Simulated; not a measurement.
# SiH3F: results and run times by method

SiH3F has 5 atoms, and is taken here as neutral and with spin multiplicity 1. A run at the r²SCAN-D4/def2-SVP level (47 basis functions) finished in 0.72 s, on 1 thread of an Arm Neoverse V2. Every run below took under ten seconds.

Neighbour distances: Si–F 1.64 Å, Si–H 1.48 Å. No bond of normal length joins SiHF, H and H, which come within 0.78 Å. Single points, run with an electronic-structure code. Each run used 1 thread of an Arm Neoverse V2.
- r²SCAN-D4 (def2-SVP, 47 functions; no search from other starts): 0.72 s; energy −390.84122 hartree, HOMO–LUMO gap 2.68 eV
- HF (STO-3G, 17 functions): 0.06 s; energy −385.28354 hartree

No ratio is drawn from the two times, since the runs differ in settings.

The r²SCAN-D4/def2-SVP run was launched with `dft run input.yaml --threads 1 --pin off --max-ram 2610MiB --events-out events.jsonl --progress --plain --runs-dir runs`.

Times are wall-clock times, each measured once on a shared host, where other jobs can slow it. The times of the program are those of a development build of December 2026. Unless noted, its times include a search for a lower state from other starts. The results hold for the settings shown, and need not be converged.
